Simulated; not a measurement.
How long does r²SCAN take for Ti15BiO32?

The system is a supercell of composition Ti15BiO32 with a charge of −1 per cell. A run at the r²SCAN level (48 atoms, 4×4×4 k mesh) took 95 s, on 4 threads of an Intel Xeon 6975P-C (Granite Rapids).

Starting cell: 48 atoms, edges of 10.916 Å, angles of 139.4°, 139.4° and 58.7°, 11.35 Å³ per atom. Relaxation of the atoms, run with an electronic-structure code. Further output: populations and field gradients. Settings: plane waves to 420 eV with PAW; a 4×4×4 k mesh; no spin polarisation. PBE took 3.2 min on 4 threads of an Intel Xeon 6975P-C (Granite Rapids). Result: gap 0.53 eV.

Cell: 48 atoms, edges of 10.916 Å, angles of 139.4°, 139.4° and 58.7°, 11.35 Å³ per atom. Its atoms' positions may differ from those above. Single point with forces, stress, populations, fields on a grid and field gradients, computed with an electronic-structure code. Settings: plane waves to 500 eV with PAW; a 4×4×4 k mesh; no spin polarisation. r²SCAN took 95 s on 4 threads of an Intel Xeon 6975P-C (Granite Rapids). Result: gap 0.69 eV, largest force 0.120 eV/Å.

The r²SCAN run was launched with:
    dft run input.yaml --threads 4 --pin off --max-ram 8192MiB --backend cpu --events-out ev --progress --plain --runs-dir out

Times are wall-clock times, each measured once on a host shared with other jobs, which makes it rough. The program was a development build of December 2026, and later builds may differ in speed. Gaps lie between the cell's highest filled and lowest empty level on the k mesh. Results belong to these settings; their convergence is not shown here.
